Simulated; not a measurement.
# How long does r²SCAN take for Si2NCl?

Si2NCl (SMILES N#[Si][Si]Cl) has 4 atoms, and is taken here as neutral and with spin multiplicity 1. A run at the r²SCAN-D4/def2-SVP level (68 basis functions) finished in 1.8 s, on 1 thread of an Arm Neoverse V1.

Neighbour distances: Si–Cl 2.11 Å, Si–Si 2.27 Å, Si–N 1.57 Å. Single points, run with an electronic-structure code. Each one ran with 1 thread of an Arm Neoverse V1.
- r²SCAN-D4 (def2-SVP, 68 functions; no search from other starts): 1.8 s; energy −1093.34773 hartree
- HF (STO-3G, 32 functions): 0.24 s; energy −1079.38438 hartree

No cost ratio is given, since the runs differ in settings.

The r²SCAN-D4/def2-SVP run was launched with `dft run input.yaml --threads 1 --pin off --max-ram 2610MiB --events-out events.jsonl --progress --plain --runs-dir runs`.

Each time is the wall time of a single run on a shared host, where other jobs can slow it. The program was a development build of December 2026, and later builds may differ in speed. Unless noted, its times include a search for a lower state from other starts. The results hold for the settings shown, and need not be converged.
